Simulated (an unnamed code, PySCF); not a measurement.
How long does CCSD(T) take for C2HClN2S?

C2HClN2S (SMILES Clc1ncsn1) has 7 atoms, and is taken here as neutral and with spin multiplicity 1. A run at the CCSD(T)/def2-SVP level (97 basis functions) needed 5.4 s in the unnamed code, on 2 threads of an Intel Xeon Platinum 8488C (Sapphire Rapids).

Neighbour distances include: C–Cl 1.72 Å, N–S 1.67 Å, C–S 1.73 Å, C–N 1.30 to 1.37 Å. Single points, run with the unnamed code. Each one ran with 2 threads of an Intel Xeon Platinum 8488C (Sapphire Rapids).

Method   Basis                       Energy (hartree)  Correlation energy (hartree)  Wall time  Notes
MP2      def2-TZVPP (222 functions)  −1043.37715       −1.06540                      4.8 s      14 frozen orbitals
CCSD(T)  def2-SVP (97 functions)     −1042.69517       −0.90675                      5.4 s      14 frozen orbitals

No ratio is drawn from the two times, since the runs differ in settings.

Another geometry was used too. Neighbour distances include: C–Cl 1.69 Å, N–S 1.64 Å, C–S 1.70 Å, C–N 1.27 to 1.35 Å. The geometry need not be a minimum. NMR calculation, computed with PySCF 2.14.0 (with in-house routines). Settings: pcSseg-1 (121 functions); density fitting. PBE0 result: mean C shielding 13.9 ppm, mean H shielding 22.42 ppm, HOMO–LUMO gap 6.28 eV.

Another geometry was used too. Neighbour distances include: C–Cl 1.68 Å, N–S 1.63 Å, C–S 1.73 Å, C–N 1.29 to 1.35 Å. Single point, run with the unnamed code. Settings: def2-SVP (97 functions); no search from other starts. r²SCAN-D4 took 2.4 s on 2 threads of an Intel Xeon Platinum 8488C (Sapphire Rapids). Result: energy −1044.12567 hartree.

The CCSD(T)/def2-SVP run was launched with:
    dft run input.yaml --threads 2 --pin off --max-ram 4350MiB --events-out events.jsonl --progress --plain --runs-dir runs

Times are wall-clock times, each measured once on a host shared with other jobs, which makes it rough. The times of the unnamed code are those of a development build of December 2026. Unless noted, its times include a search for a lower state from other starts. Results belong to these settings; their convergence is not shown here.
